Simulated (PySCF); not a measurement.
NdOCl: results and run times by method

NdOCl has 3 atoms, and is taken here with a charge of +1 and with spin multiplicity 1. A run at the B3LYP level (62 basis functions) needed 1.7 s in PySCF, on 2 threads of an Arm Neoverse V2, building on an earlier run. Every run below took under ten seconds.

Neighbour distances: Nd–Cl 2.41 Å, Nd–O 1.78 Å. Single points with forces, computed with PySCF 2.14.0. Settings: Nd lcecp-2-SVP with ECP48, O def2-SVP, Cl def2-SVP (62 functions); density fitting; 2 f electrons in the core, outside the multiplicity; started from an earlier run. Each run used 2 threads of an Arm Neoverse V2.

Method  Energy (hartree)  HOMO–LUMO gap (eV)  Wall time
revPBE  −574.97604        3.38                2.0 s
B3LYP   −575.04550        4.82                1.7 s

No ratio is drawn from the two times, because of a start from an earlier run.

The B3LYP run was launched with:
    OMP_NUM_THREADS=2 python run.py

Times are wall-clock times, each measured once on a shared host, where other jobs can slow it. Results belong to these settings; their convergence is not shown here.
